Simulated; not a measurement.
# How long does B3LYP take for RuIr?

The system is a crystal of composition RuIr. A run at the B3LYP level (2 atoms, 6×6×6 k mesh) finished in 19 s, on one NVIDIA H100 GPU and 2 threads of an AMD EPYC 7R13 (Zen 3). Every run below took under five minutes.

Cell: 2 atoms, space group R-3m, edges of 4.692 Å, angles of 33.4°, 13.93 Å³ per atom. Single points with forces and stress, run with an electronic-structure code. Settings: no spin polarisation.

| Method | Basis | k mesh | Gap (eV) | Pressure (GPa) | Wall time | Hardware | Notes |
| --- | --- | --- | --- | --- | --- | --- | --- |
| PBE | PAW, 420 eV | 6×6×6 | none | 6.8 | 1.2 s | 1 thread, Intel Xeon 6975P-C (Granite Rapids) |  |
| r²SCAN | PAW, 500 eV | 11×11×11 | none | −1.9 | 4.8 s | 2 threads, Arm Neoverse V2 |  |
| HF | PAW, 420 eV | 6×6×6 | none | 10.8 | 37 s | 1 × NVIDIA H100 + 2 threads, AMD EPYC 7R13 (Zen 3) | also fields on a grid |
| B3LYP | PAW, 420 eV | 6×6×6 | none | 9.7 | 19 s | 1 × NVIDIA H100 + 2 threads, AMD EPYC 7R13 (Zen 3) | also fields on a grid |
| HSE06 | PAW, 420 eV | 6×6×6 | none | −6.4 | 62 s | 1 × NVIDIA H100 + 2 threads, AMD EPYC 7R13 (Zen 3) | also bands on a path |
| PBE0 | PAW, 420 eV | 6×6×6 | none | −6.4 | 49 s | 1 × NVIDIA H100 + 2 threads, AMD EPYC 7R13 (Zen 3) |  |

No ratio to PBE is drawn for the higher levels, since the runs differ in hardware and settings.

The starting cell is the same as above. Relaxations of cell and atoms, run with an electronic-structure code. Settings: plane waves to 420 eV with PAW; a 6×6×6 k mesh; no spin polarisation.

| Method | Relaxed volume (Å³/atom) | Gap (eV) | Wall time | Hardware |
| --- | --- | --- | --- | --- |
| PBE | 14.21 | none | 4.0 s | 1 thread, Intel Xeon 6975P-C (Granite Rapids) |
| HSE06 | 13.68 | none | 2.1 min | 1 × NVIDIA H100 + 2 threads, AMD EPYC 7R13 (Zen 3) |

No ratio is drawn from the two times, since the runs differ in hardware and settings. The cell relaxes to 13.68 Å³ per atom with HSE06, against 14.21 with PBE.

The r²SCAN run was launched with `dft run input.yaml --threads 2 --pin off --max-ram 5632MiB --backend cpu --events-out ev --progress --plain --runs-dir out`.

Each time is the wall time of a single run on a shared host, where other jobs can slow it. Other jobs may have used the GPU too. The times of the program are those of a development build of December 2026. The 6×6×6 mesh is coarse, and a denser one would cost more. Results belong to these settings; their convergence is not shown here.
